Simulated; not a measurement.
# Ga16N15 at 3 levels of theory: results, times and hardware

The system is a supercell of composition Ga16N15 with a charge of +3 per cell. A run at the HSE06 level (31 atoms, 1×1×1 shifted k mesh) took 11 s, on one NVIDIA H100 GPU and 2 threads of an AMD EPYC 7R13 (Zen 3), building on an earlier run. Every run below took under a minute.

Cell: 31 atoms, edges of 6.437, 6.437 and 10.486 Å, angles of 90°, 90° and 120°, 12.14 Å³ per atom. Single points with forces, run with an electronic-structure code. Settings: a 1×1×1 shifted k mesh; no spin polarisation. Hardware for each run: one NVIDIA H100 GPU and 2 threads of an AMD EPYC 7R13 (Zen 3).

| Method | Basis | Gap (eV) | Largest force (eV/Å) | Wall time | Notes |
| --- | --- | --- | --- | --- | --- |
| PBE | PAW, 550 eV | 1.58 | 0.008 | 12 s |  |
| r²SCAN | PAW, 500 eV | 1.79 | 0.216 | 11 s |  |
| HSE06 | PAW, 420 eV | 2.62 | 0.337 | 11 s | started from an earlier run; also populations and analysis of states |

No ratio to PBE is drawn for r²SCAN or HSE06, since the runs differ in settings. At one k point in this cell, the results of HSE06 may be off.

Times are wall-clock times, each measured once on a host shared with other jobs, which makes it rough. Other jobs may have used the GPU too. The times of the program are those of a development build of December 2026. Gaps lie between the cell's highest filled and lowest empty level on the k mesh. The 1×1×1 mesh is coarse, and a denser one would cost more. Results belong to these settings; their convergence is not shown here.
